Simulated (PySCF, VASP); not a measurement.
Timings for C2H3FO2: G₀W₀@PBE0 and more

The system is C2H3FO2 in a periodic box. A run at the G₀W₀@PBE0 level (8 atoms, 1×1×1 k mesh) finished in 93 s in PySCF, on 2 threads of an Intel Xeon at 2.7 GHz, building on an earlier run.

Cell: 8 atoms, edges of 13.000, 13.000 and 11.000 Å, angles of 90°. Single points, computed with PySCF 2.14.0. Settings: Gaussian basis pob-tzvp-rev2 (all-electron); a 1×1×1 k mesh; no spin polarisation; integrals read from an earlier run. Each run used 2 threads of an Intel Xeon at 2.7 GHz.

Method     Gap (eV)  Correlation energy (eV/atom)  Wall time  Notes
RPA@PBE    –         −4.136                        81 s       5 frozen bands; time includes a second solve with a finite-size correction
G₀W₀@PBE0  12.60     –                             93 s       5 frozen bands

No cost ratio is given, because of a start from an earlier run. The 12.60 eV of G₀W₀@PBE0 is a quasiparticle gap; its starting point has 7.96 eV.

Another structure of this composition: 8 atoms, edges of 12.000, 11.000 and 12.000 Å, angles of 90°. Single points with forces and stress, run with VASP 6.6.1. Settings: plane waves to 520 eV with PAW (C, F, H, O); a 1×1×1 k mesh; no spin polarisation. Each run used 1 MPI rank on an Intel Xeon 6975P-C (Granite Rapids).

Method          Gap (eV)  Largest force (eV/Å)  Notes
PBE             3.77      1.724
r²SCAN0-D3(BJ)  6.96      0.399                 PRECFOCK = Fast; also fields on a grid

The gap is 3.19 eV wider with r²SCAN0-D3(BJ) than with PBE.

The G₀W₀@PBE0 run was launched with:
    OMP_NUM_THREADS=2 python -u run.py > log

Times are wall-clock times, each measured once on a shared host, where other jobs can slow it. Gaps lie between the cell's highest filled and lowest empty level on the k mesh. The results hold for the settings shown, and need not be converged.
